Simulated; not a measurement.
What PBE and CCSD(T) cost for C8H5

C8H5 has 13 atoms, and is taken here with a charge of +1 and with spin multiplicity 1. A run at the CCSD(T)/def2-SVP level (137 basis functions) needed 23 s, on 4 threads of an Arm Neoverse V1, building on an earlier run. Every run below took under a minute.

Neighbour distances: C–C 1.31 to 1.48 Å, C–H 1.09 to 1.10 Å. Single points, computed with an electronic-structure code. Settings: no search from other starts; started from an earlier run. Hardware for each run: 4 threads of an Arm Neoverse V1.

Method      Basis                      Energy (hartree)  Correlation energy (hartree)  HOMO–LUMO gap (eV)  Wall time  Notes
BLYP-D4     def2-TZVP (278 functions)  −307.42492        –                             2.46                3.2 s
PBE-D4      def2-TZVP (278 functions)  −307.12972        –                             2.45                3.6 s      also forces
r²SCAN-D4   def2-TZVP (278 functions)  −307.33041        –                             2.73                6.0 s
HSE06-D4    def2-TZVP (278 functions)  −307.12763        –                             3.63                4.6 s
PBE0-D4     def2-TZVP (278 functions)  −307.14538        –                             4.40                5.5 s
r²SCANh-D4  def2-TZVP (278 functions)  −307.31326        –                             3.46                7.0 s
MP2         def2-TZVP (278 functions)  −306.70641        −1.17621                      –                   6.5 s      8 frozen orbitals
CCSD(T)     def2-SVP (137 functions)   −306.28257        −1.08869                      –                   23 s       8 frozen orbitals

No ratio to PBE-D4/def2-TZVP is drawn for the higher levels, since the runs differ in settings.

The CCSD(T)/def2-SVP run was launched with:
    dft run in.yaml --threads 4 --pin off --events-out ev --progress --plain --max-ram 4787MiB

Each time is the wall time of a single run on a shared host, where other jobs can slow it. The times of the program are those of a development build of December 2026. The results hold for the settings shown, and need not be converged.
